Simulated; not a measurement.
# Timings for CH2NaOSi: HF and r²SCAN

CH2NaOSi has 6 atoms, and is taken here with a charge of −1 and with spin multiplicity 1. A run at the r²SCAN-D4/def2-SVPD level (101 basis functions) finished in 1.6 s, on 2 threads of an Arm Neoverse V2. Every run below took under ten seconds.

Neighbour distances include: Na–Si 3.17 Å, Si–O 1.53 Å, Si–C 1.73 Å, Na–C 2.51 Å. Single points, computed with an electronic-structure code. Each run used 2 threads of an Arm Neoverse V2.
- r²SCAN-D4 (def2-SVPD, 101 functions; no search from other starts): 1.6 s; energy −565.91769 hartree
- HF (STO-3G, 30 functions): 0.08 s; energy −557.38758 hartree

No ratio is drawn from the two times, since the runs differ in settings.

The r²SCAN-D4/def2-SVPD run was launched with `dft run input.yaml --threads 2 --pin off --max-ram 4350MiB --events-out events.jsonl --progress --plain --runs-dir runs`.

Times are wall-clock times, each measured once on a host shared with other jobs, which makes it rough. The program was a development build of December 2026, and later builds may differ in speed. Unless noted, its times include a search for a lower state from other starts. Results belong to these settings; their convergence is not shown here.
